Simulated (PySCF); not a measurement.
# Timings for C2HF3O: revPBE and PBE0

C2HF3O (SMILES O=CC(F)(F)F) has 7 atoms, and is taken here as neutral and with spin multiplicity 1. An NMR calculation at the PBE0/pcSseg-1 level (107 basis functions) needed 7.3 s in PySCF, on 1 thread of an Arm Neoverse V1.

Neighbour distances: C–F 1.33 to 1.34 Å, C–O 1.19 Å, C–C 1.55 Å, C–H 1.10 Å. NMR calculations, run with PySCF 2.14.0 (with in-house routines). Settings: pcSseg-1 (107 functions); density fitting. Each run used 1 thread of an Arm Neoverse V1.

| Method | Mean C shielding (ppm) | Mean H shielding (ppm) | HOMO–LUMO gap (eV) | Wall time | Notes |
| --- | --- | --- | --- | --- | --- |
| revPBE | 25.8 | 22.16 | 3.85 | 3.9 s | continuum solvent, tetrahydrofuran |
| PBE0 | 31.5 | 22.33 | 6.66 | 7.3 s | also field gradients |

No cost ratio is given, since the runs differ in settings.

Each time is the wall time of a single run on a shared host, where other jobs can slow it. The results hold for the settings shown, and need not be converged.
